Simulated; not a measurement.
# What PBE and RPA@PBE cost for C12H24O18Sn6

C12H24O18Sn6 has 60 atoms, and is taken here as neutral and with spin multiplicity 1. A run at the RPA@PBE/def2-SVP level (696 basis functions) finished in 17 s, on one NVIDIA H100 GPU and 4 threads of an AMD EPYC 7R13 (Zen 3), building on an earlier run. Every run below took under a minute.

Neighbour distances include: Sn–Sn 3.26 Å, Sn–O 2.13 to 2.20 Å, C–O 1.27 Å, C–C 1.51 Å. Single points, run with an electronic-structure code. Settings: no search from other starts; core potential; started from an earlier run. Hardware for each run: one NVIDIA H100 GPU and 4 threads of an AMD EPYC 7R13 (Zen 3).

| Method | Basis | Energy (hartree) | Correlation energy (hartree) | HOMO–LUMO gap (eV) | Wall time | Notes |
| --- | --- | --- | --- | --- | --- | --- |
| PBE-D4 | def2-TZVP (1374 functions) | −3111.08407 | – | 4.14 | 8.6 s | density fitting |
| r²SCAN-D4 | def2-SVP (696 functions) | −3110.43333 | – | 4.73 | 6.5 s | density fitting |
| B3LYP-D4 | def2-SVP (696 functions) | −3111.35382 | – | 6.07 | 8.0 s | density fitting; also forces |
| PBE0-D4 | def2-TZVP (1374 functions) | −3111.10592 | – | 6.49 | 17 s | density fitting |
| MP2 | def2-SVP (696 functions) | −3100.82594 | −5.63528 | – | 11 s | 54 frozen orbitals |
| RPA@PBE | def2-SVP (696 functions) | −3103.31879 | −8.67608 | – | 17 s | 54 frozen orbitals |

No ratio to PBE-D4/def2-TZVP is drawn for the higher levels, because of different settings or a start from an earlier run.

The RPA@PBE/def2-SVP run was launched with `dft run in.yaml --threads 4 --pin off --events-out ev --progress --plain --max-ram 46080MiB --backend cuda --devices 0, --max-vram 37GiB`.

Times are wall-clock times, each measured once on a host shared with other jobs, which makes it rough. Other jobs may have used the GPU too. The times of the program are those of a development build of December 2026. The results hold for the settings shown, and need not be converged.
